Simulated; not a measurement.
Timings for Ca2Mg3Ga2: PBE and r²SCAN

The system is a crystal of composition Ca2Mg3Ga2. A run at the r²SCAN level (7 atoms, 6×6×4 k mesh) finished in 19 s, on 1 thread of an Intel Xeon 6975P-C (Granite Rapids).

Cell: 7 atoms, space group P4mm, edges of 4.840, 4.840 and 7.517 Å, angles of 90°, 25.15 Å³ per atom. Single points with forces and stress, run with an electronic-structure code. Settings: no spin polarisation. Each run used 1 thread of an Intel Xeon 6975P-C (Granite Rapids).

Method  Basis        k mesh  Gap (eV)  Pressure (GPa)  Largest force (eV/Å)  Wall time
PBE     PAW, 420 eV  4×4×4   none      0.0             0.063                 5.1 s
r²SCAN  PAW, 500 eV  6×6×4   none      −0.8            0.097                 19 s

No cost ratio is given, since the runs differ in settings.

The r²SCAN run was launched with:
    dft run input.yaml --threads 1 --pin off --max-ram 2560MiB --backend cpu --events-out ev --progress --plain --runs-dir out

Each time is the wall time of a single run on a shared host, where other jobs can slow it. The program was a development build of December 2026, and later builds may differ in speed. Results belong to these settings; their convergence is not shown here.
